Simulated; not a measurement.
The cost of calculations on Li8

Li8 has 8 atoms, and is taken here as neutral and with spin multiplicity 3, which need not be its ground state. A run at the PBE0/def2-TZVPD level (136 basis functions) finished in 8.5 s, on 4 threads of an Arm Neoverse V2. Every run below took under a minute.

Neighbour distances: Li–Li 2.86 to 3.12 Å. Single points, computed with an electronic-structure code. Settings: def2-TZVPD (136 functions); unrestricted; no search from other starts. Each run used 4 threads of an Arm Neoverse V2.

Method  Energy (hartree)  Wall time  Notes
PBE     −59.94887         5.5 s      started from an earlier run
r²SCAN  −60.08207         15 s       started from an earlier run
PBE0    −59.97883         8.5 s

No ratio to PBE is drawn for r²SCAN or PBE0, because of different settings or a start from an earlier run. ⟨S²⟩ of the unrestricted determinant reaches 2.18, against 2.00 for a pure spin state.

The PBE0 run was launched with:
    dft run in.yaml --threads 4 --pin off --events-out ev --progress --plain --max-ram 3916MiB

Times are wall-clock times, each measured once on a shared host, where other jobs can slow it. The times of the program are those of a development build of December 2026. Results belong to these settings; their convergence is not shown here.
